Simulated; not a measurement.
# CH3ClSi3: results and run times by method

CH3ClSi3 has 8 atoms, and is taken here as neutral and with spin multiplicity 1. A run at the r²SCAN-D4/def2-SVP level (101 basis functions) took 2.1 s, on 2 threads of an Arm Neoverse V1.

Neighbour distances: Si–Cl 2.05 Å, Si–Si 2.31 Å, Si–C 1.74 to 1.75 Å, Si–H 1.47 to 1.49 Å. Single points, computed with an electronic-structure code. Each one ran with 2 threads of an Arm Neoverse V1.
- r²SCAN-D4 (def2-SVP, 101 functions; no search from other starts): 2.1 s; energy −1367.93065 hartree
- HF (STO-3G, 44 functions): 0.22 s; energy −1350.38867 hartree

No ratio is drawn from the two times, since the runs differ in settings.

The r²SCAN-D4/def2-SVP run was launched with `dft run input.yaml --threads 2 --pin off --max-ram 4350MiB --events-out events.jsonl --progress --plain --runs-dir runs`.

Times are wall-clock times, each measured once on a shared host, where other jobs can slow it. The program was a development build of December 2026, and later builds may differ in speed. Unless noted, its times include a search for a lower state from other starts. Results belong to these settings; their convergence is not shown here.
